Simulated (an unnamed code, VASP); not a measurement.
# PtGe2 at 2 levels of theory: results, times and hardware

The system is a crystal of composition PtGe2. A relaxation of cell and atoms at the r²SCAN level (3 atoms, 6×6×6 k mesh) needed 15 s in the unnamed code, on 1 thread of an Arm Neoverse V2.

Starting cell: 3 atoms, space group Fm-3m, edges of 4.166 Å, angles of 60°, 17.04 Å³ per atom. Relaxation of cell and atoms, run with the unnamed code. Settings: plane waves to 500 eV with PAW; a 6×6×6 k mesh; no spin polarisation. r²SCAN took 15 s on 1 thread of an Arm Neoverse V2. Result: relaxed volume 18.04 Å³/atom, no gap.

Another cell: 3 atoms, space group Fm-3m, edges of 4.240 Å, angles of 60°, 17.96 Å³ per atom. Single point, computed with VASP 6.6.1. Settings: plane waves to 520 eV with PAW (Ge_d, Pt); a 6×6×6 k mesh; no spin polarisation; PBEsol. Result: no gap, pressure −0.5 GPa.

The r²SCAN run was launched with `dft run input.yaml --threads 1 --pin off --max-ram 2560MiB --backend cpu --events-out ev --progress --plain --runs-dir out`.

Times are wall-clock times, each measured once on a shared host, where other jobs can slow it. The unnamed code was a development build of December 2026, and later builds may differ in speed. The results hold for the settings shown, and need not be converged.
